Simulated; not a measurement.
# K3I2 at 2 levels of theory: results, times and hardware

K3I2 has 5 atoms, and is taken here with a charge of +2 and with spin multiplicity 2. A run at the CAM-B3LYP/STO-3G level (93 basis functions) needed 13 s, on 4 threads of an Intel Xeon at 2.5 GHz.

Neighbour distances: K–I 3.82 Å. The geometry need not be a minimum. Single point, computed with an electronic-structure code. Settings: STO-3G (93 functions); restricted open-shell; no search from other starts. CAM-B3LYP took 13 s on 4 threads of an Intel Xeon at 2.5 GHz. Result: energy −15487.30868 hartree.

Another geometry was used too. Neighbour distances: K–I 3.32 to 3.53 Å, K–K 4.56 to 4.66 Å. The geometry need not be a minimum. Single point with forces, run with an electronic-structure code. Settings: def2-TZVP (199 functions); unrestricted; no search from other starts; density fitting; core potential. RPBE-D3(BJ)-ATM took 11 s on 4 threads of an Intel Xeon at 2.5 GHz. Result: energy −2394.89865 hartree.

The CAM-B3LYP/STO-3G run was launched with `dft run in.yaml --threads 4 --pin off --events-out ev --progress --plain --max-ram 4787MiB`.

Times are wall-clock times, each measured once on a shared host, where other jobs can slow it. The times of the program are those of a development build of December 2026. The results hold for the settings shown, and need not be converged.
